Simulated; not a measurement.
# What r²SCAN and CCSD(T) cost for C4H7FO2

C4H7FO2 (SMILES CC(C)(F)OC=O) has 14 atoms, and is taken here as neutral and with spin multiplicity 1. A run at the CCSD(T)/def2-SVP level (133 basis functions) took 27 s, on 4 threads of an Arm Neoverse V1. Every run below took under a minute.

Neighbour distances: C–F 1.37 Å, C–O 1.20 to 1.45 Å, C–C 1.52 Å, C–H 1.10 to 1.11 Å. Single points, computed with an electronic-structure code. Each one ran with 4 threads of an Arm Neoverse V1.

| Method | Basis | Energy (hartree) | Correlation energy (hartree) | Wall time | Notes |
| --- | --- | --- | --- | --- | --- |
| MP2 | def2-TZVPP (315 functions) | −406.27888 | −1.38408 | 7.2 s | 7 frozen orbitals |
| CCSD(T) | def2-SVP (133 functions) | −405.59655 | −1.18152 | 27 s | 7 frozen orbitals |

No cost ratio is given, since the runs differ in settings.

Another geometry was used too. Neighbour distances: C–F 1.38 Å, C–O 1.19 to 1.42 Å, C–C 1.52 Å, C–H 1.08 to 1.10 Å. Single point, computed with an electronic-structure code. Settings: def2-SVP (133 functions); no search from other starts. r²SCAN-D4 took 1.7 s on 4 threads of an Arm Neoverse V1. Result: energy −406.42814 hartree.

The CCSD(T)/def2-SVP run was launched with `dft run input.yaml --threads 4 --pin off --max-ram 7830MiB --events-out events.jsonl --progress --plain --runs-dir runs`.

Each time is the wall time of a single run on a shared host, where other jobs can slow it. The program was a development build of December 2026, and later builds may differ in speed. Unless noted, its times include a search for a lower state from other starts. The results hold for the settings shown, and need not be converged.
